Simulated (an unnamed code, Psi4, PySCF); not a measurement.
Timings for CH4: PBE, CCSD(T) and more

CH4 has 5 atoms, and is taken here as neutral and with spin multiplicity 3, which need not be its ground state. A run at the CCSD(T)/def2-QZVPP level (177 basis functions) finished in 57 s in the unnamed code, on 4 threads of an AMD EPYC 9R45 (Zen 5). Every run below took under five minutes.

Neighbour distances: C–H 1.09 Å. Single points, computed with the unnamed code.

Method    Basis                       Energy (hartree)  Correlation energy (hartree)  Wall time  Hardware                                              Notes
PBE       cc-pVDZ (34 functions)      −40.04589         –                             5.5 s      1 thread, AMD EPYC 7R13 (Zen 3)                       unrestricted
r²SCAN    cc-pVDZ (34 functions)      −40.07923         –                             9.0 s      1 thread, AMD EPYC 7R13 (Zen 3)                       unrestricted
HF        cc-pVDZ (34 functions)      −39.80444         –                             0.45 s     1 thread, AMD EPYC 7R13 (Zen 3)                       unrestricted
B3LYP     cc-pVDZ (34 functions)      −40.11227         –                             2.3 s      1 thread, AMD EPYC 7R13 (Zen 3)                       unrestricted
PBE0      cc-pVDZ (34 functions)      −40.05287         –                             1.5 s      1 thread, AMD EPYC 7R13 (Zen 3)                       unrestricted
ωB97M-V   cc-pVDZ (34 functions)      −40.05415         –                             6.0 s      1 thread, AMD EPYC 7R13 (Zen 3)                       unrestricted
B2PLYP    cc-pVDZ (34 functions)      −40.04647         –                             2.9 s      1 thread, AMD EPYC 7R13 (Zen 3)                       1 frozen orbital; unrestricted
MP2       def2-mTZVP (31 functions)   −39.94724         −0.13024                      0.18 s     1 thread, Intel Xeon Platinum 8581C (Emerald Rapids)  1 frozen orbital; restricted open-shell; no search from other starts
RPA@PBE   cc-pVDZ (34 functions)      −40.07653         −0.28649                      12 s       1 thread, AMD EPYC 7R13 (Zen 3)                       1 frozen orbital; unrestricted
CCSD(T)   cc-pVDZ (34 functions)      −39.97371         −0.16927                      5.5 s      1 thread, AMD EPYC 7R13 (Zen 3)                       1 frozen orbital; unrestricted
CCSD(T)   def2-QZVPP (177 functions)  −40.06220         −0.21097                      57 s       4 threads, AMD EPYC 9R45 (Zen 5)                      1 frozen orbital; unrestricted
CCSDT(Q)  cc-pVDZ (34 functions)      −39.97568         −0.17123                      15 s       1 thread, AMD EPYC 7R13 (Zen 3)                       1 frozen orbital; unrestricted
CCSDTQ    cc-pVDZ (34 functions)      −39.97572         −0.17127                      14 s       1 × NVIDIA H100 + 5 threads, AMD EPYC 7R13 (Zen 3)    1 frozen orbital; unrestricted

No ratio to PBE/cc-pVDZ is drawn for the higher levels, because of different hardware or settings or searches for a lower state. CCSDTQ/cc-pVDZ lies 2.01 millihartree below CCSD(T)/cc-pVDZ. The T1 diagnostic reaches 0.066, so coupled cluster is less dependable here than usual.

Neighbour distances: C–H 1.09 Å. Single points, run with Psi4 1.11. Settings: def2-TZVPP (87 functions); unrestricted.

Method   Energy (hartree)  Correlation energy (hartree)  Notes
PBE      −40.07973         –
r²SCAN   −40.10942         –                             also forces
HF       −39.81198         –
B3LYP    −40.14600         –                             also forces
B2PLYP   −40.08527         –                             1 frozen orbital; density fitting for correlation
MP2      −39.99769         −0.18571                      1 frozen orbital
MP3      −40.01904         −0.20706                      1 frozen orbital
CCSD(T)  −40.03311         −0.22113                      1 frozen orbital

No ratio to PBE is drawn for the higher levels, since the runs differ in hardware or settings. MP2 gives 84 % of the correlation energy of CCSD(T).

The geometry is the same as just above. Single points, computed with the unnamed code. Settings: unrestricted.

Method   Basis                      Energy (hartree)  Wall time  Hardware                   Notes
BLYP     def2-TZVPP (87 functions)  −40.11839         21 s       1 thread, Arm Neoverse N1
full CI  3-21G (17 functions)       −39.64531         38 s       1 thread, Arm Neoverse V2  1 frozen orbital

No cost ratio is given, since the runs differ in hardware and settings.

The geometry is the same as just above. Single points, run with PySCF 2.14.0. Settings: unrestricted.

Method   Basis                      Energy (hartree)  Correlation energy (hartree)  Notes
PBE      def2-TZVPP (87 functions)  −40.07973         –
r²SCAN   def2-TZVPP (87 functions)  −40.10942         –
B3LYP    def2-TZVPP (87 functions)  −40.14600         –
B2PLYP   def2-TZVPP (87 functions)  −40.08528         –                             1 frozen orbital
MP2      STO-3G (9 functions)       −38.98453         −0.06133                      1 frozen orbital
CCSD(T)  def2-TZVPP (87 functions)  −40.03311         −0.22113                      1 frozen orbital

The CCSD(T)/def2-QZVPP run was launched with:
    dft run in.yaml --threads 4 --pin off --events-out ev --progress --plain --max-ram 9574MiB

Times are wall-clock times, each measured once on a host shared with other jobs, which makes it rough. The times of the unnamed code are those of a development build of December 2026. Unless noted, its times include a search for a lower state from other starts. The results hold for the settings shown, and need not be converged.
